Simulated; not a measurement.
# The cost of calculations on GeSiH3ClF2

GeSiH3ClF2 (SMILES F[Si](F)(Cl)[GeH3]) has 8 atoms, and is taken here as neutral and with spin multiplicity 3, which need not be its ground state. A run at the PBE0/def2-TZVPD level (250 basis functions) needed 2.4 min, on 2 threads of an Intel Xeon 6975P-C (Granite Rapids). Every run below took under five minutes.

Neighbour distances: Ge–Si 2.38 Å, Si–Cl 2.06 Å, Si–F 1.60 Å, Ge–H 1.54 Å. Single point, run with an electronic-structure code. Settings: def2-TZVPD (250 functions); unrestricted. PBE0 took 2.4 min on 2 threads of an Intel Xeon 6975P-C (Granite Rapids). Result: energy −3027.53165 hartree.

Another geometry was used too. Neighbour distances: Ge–Si 2.30 Å, Si–Cl 1.98 Å, Si–F 1.60 Å, Ge–H 1.49 Å. Single point, computed with an electronic-structure code. Settings: def2-SVP (111 functions); unrestricted; no search from other starts. r²SCAN-D4 took 4.5 s on 2 threads of an Intel Xeon 6975P-C (Granite Rapids). Result: energy −3027.31585 hartree.

The PBE0/def2-TZVPD run was launched with `dft run input.yaml --threads 2 --pin off --max-ram 4350MiB --events-out events.jsonl --progress --plain --runs-dir runs`.

Each time is the wall time of a single run on a shared host, where other jobs can slow it. The program was a development build of December 2026, and later builds may differ in speed. Unless noted, its times include a search for a lower state from other starts. The results hold for the settings shown, and need not be converged.
